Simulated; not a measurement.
# Timings for BSiH5O2F: HF and PBE0

BSiH5O2F has 10 atoms, and is taken here as neutral and with spin multiplicity 2. A geometry optimisation at the PBE0/6-31G* level (89 basis functions) finished in 22 s, on 2 threads of an Arm Neoverse V1. Every run below took under a minute.

Neighbour distances at the start: B–F 1.33 Å, B–O 1.35 to 1.36 Å, Si–H 1.49 to 1.50 Å, O–H 0.96 Å. No bond of normal length joins BH2O2F and SiH3, which come within 2.77 Å. Geometry optimisation, computed with an electronic-structure code. Settings: 6-31G* (89 functions); unrestricted. PBE0 took 22 s on 2 threads of an Arm Neoverse V1. Result: energy −567.29531 hartree, dipole 2.19 D.

Neighbour distances at the start: B–F 1.33 Å, B–O 1.34 to 1.35 Å, Si–H 1.48 to 1.49 Å, O–H 0.95 Å. No bond of normal length joins BH2O2F and SiH3, which come within 2.76 Å. Geometry optimisation, computed with an electronic-structure code. Settings: cc-pVDZ (99 functions); unrestricted. HF took 10 s on 2 threads of an Intel Xeon 6975P-C (Granite Rapids). Result: energy −565.83828 hartree, dipole 2.36 D.

The PBE0/6-31G* run was launched with `dft run input.yaml --threads 2 --pin off --max-ram 3072MiB --backend cpu --events-out ev --progress --plain --runs-dir out`.

Each time is the wall time of a single run on a shared host, where other jobs can slow it. The times of the program are those of a development build of December 2026. Unless noted, its times include a search for a lower state from other starts. The results hold for the settings shown, and need not be converged.
